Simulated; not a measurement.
# Timings for La2AgTl: PBE and r²SCAN

The system is a crystal of composition La2AgTl. A relaxation of cell and atoms at the r²SCAN level (4 atoms, 10×10×10 k mesh) needed 66 s, on 1 thread of an Arm Neoverse V2. Every run below took under five minutes.

Starting cell: 4 atoms, space group Fm-3m, edges of 5.526 Å, angles of 60°, 29.84 Å³ per atom. Relaxations of cell and atoms, computed with an electronic-structure code. Settings: a 10×10×10 k mesh; no spin polarisation.
- PBE (plane waves to 420 eV with PAW): 57 s on 1 thread of an Arm Neoverse V1; relaxed volume 30.21 Å³/atom, no gap
- r²SCAN (plane waves to 500 eV with PAW): 66 s on 1 thread of an Arm Neoverse V2; relaxed volume 29.95 Å³/atom, no gap

No cost ratio is given, since the runs differ in hardware and settings.

The r²SCAN run was launched with `dft run input.yaml --threads 1 --pin off --max-ram 2560MiB --backend cpu --events-out ev --progress --plain --runs-dir out`.

Times are wall-clock times, each measured once on a shared host, where other jobs can slow it. The program was a development build of December 2026, and later builds may differ in speed. The results hold for the settings shown, and need not be converged.
